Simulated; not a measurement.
# The cost of calculations on C7H5NO

C7H5NO (SMILES C#Cc1ncoc1C=C) has 14 atoms, and is taken here as neutral and with spin multiplicity 1. A run at the CCSD(T)/def2-SVP level (151 basis functions) took 2.0 min, on 2 threads of an Arm Neoverse V1. Every run below took under five minutes.

Neighbour distances: C–O 1.35 to 1.37 Å, C–N 1.29 to 1.39 Å, C–C 1.21 to 1.44 Å, C–H 1.07 to 1.09 Å. Single points, run with an electronic-structure code. Hardware for each run: 2 threads of an Arm Neoverse V1.

| Method | Basis | Energy (hartree) | Correlation energy (hartree) | Wall time | Notes |
| --- | --- | --- | --- | --- | --- |
| MP2 | def2-TZVPP (349 functions) | −398.84986 | −1.50663 | 32 s | 9 frozen orbitals |
| CCSD(T) | def2-SVP (151 functions) | −398.22325 | −1.33085 | 2.0 min | 9 frozen orbitals |

No ratio is drawn from the two times, since the runs differ in settings.

Another geometry was used too. Neighbour distances: C–O 1.34 to 1.36 Å, C–N 1.29 to 1.37 Å, C–C 1.20 to 1.44 Å, C–H 1.05 to 1.08 Å. Single point, computed with an electronic-structure code. Settings: def2-SVP (151 functions); no search from other starts. r²SCAN-D4 took 4.5 s on 2 threads of an Arm Neoverse V1. Result: energy −399.10390 hartree, HOMO–LUMO gap 3.46 eV.

The CCSD(T)/def2-SVP run was launched with `dft run input.yaml --threads 2 --pin off --max-ram 5220MiB --events-out events.jsonl --progress --plain --runs-dir runs`.

Each time is the wall time of a single run on a shared host, where other jobs can slow it. The program was a development build of December 2026, and later builds may differ in speed. Unless noted, its times include a search for a lower state from other starts. Results belong to these settings; their convergence is not shown here.
